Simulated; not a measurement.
# Timings for Pt2Ge: PBE and r²SCAN

The system is a crystal of composition Pt2Ge. A run at the r²SCAN level (6 atoms, 12×12×6 k mesh) needed 1.9 min, on 1 thread of an Arm Neoverse V1. Every run below took under five minutes.

Cell: 6 atoms, space group P6_3mc, edges of 4.082, 4.082 and 6.921 Å, angles of 90°, 90° and 120°, 16.64 Å³ per atom. Single points with forces and stress, computed with an electronic-structure code. Settings: a 12×12×6 k mesh; no spin polarisation. Each run used 1 thread of an Arm Neoverse V1.

| Method | Basis | Gap (eV) | Pressure (GPa) | Largest force (eV/Å) | Wall time | Notes |
| --- | --- | --- | --- | --- | --- | --- |
| PBE | PAW, 420 eV | none | 0.0 | 0.005 | 4.2 min | also bands on a path, DOS, Bader charges and populations |
| r²SCAN | PAW, 500 eV | none | −5.0 | 0.160 | 1.9 min |  |

No ratio is drawn from the two times, since the runs differ in settings.

The r²SCAN run was launched with `dft run input.yaml --threads 1 --pin off --max-ram 2560MiB --backend cpu --events-out ev --progress --plain --runs-dir out`.

Each time is the wall time of a single run on a shared host, where other jobs can slow it. The program was a development build of December 2026, and later builds may differ in speed. The results hold for the settings shown, and need not be converged.
